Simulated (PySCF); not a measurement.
# How long does PBE0 take for C8H10Si?

C8H10Si (SMILES C#CC1=C[SiH](CC)C=C1) has 19 atoms, and is taken here as neutral and with spin multiplicity 1. An NMR calculation at the PBE0/pcSseg-1 level (210 basis functions) finished in 84 s in PySCF, on 1 thread of an Arm Neoverse N1. Every run below took under five minutes.

Neighbour distances: Si–C 1.88 to 1.89 Å, C–C 1.21 to 1.53 Å, Si–H 1.50 Å, C–H 1.07 to 1.10 Å. NMR calculations, computed with PySCF 2.14.0 (with in-house routines). Settings: pcSseg-1 (210 functions); density fitting. Each one ran with 1 thread of an Arm Neoverse N1.

| Method | Mean C shielding (ppm) | Mean H shielding (ppm) | HOMO–LUMO gap (eV) | Wall time | Notes |
| --- | --- | --- | --- | --- | --- |
| PBE0 | 86.2 | 27.79 | 4.80 | 84 s | continuum solvent, acetone; also field gradients and a triplet excitation |
| ωB97X-D | 86.8 | 28.11 | 8.25 | 87 s |  |

No ratio is drawn from the two times, since the runs differ in settings.

Each time is the wall time of a single run on a host shared with other jobs, which makes it rough. Results belong to these settings; their convergence is not shown here.
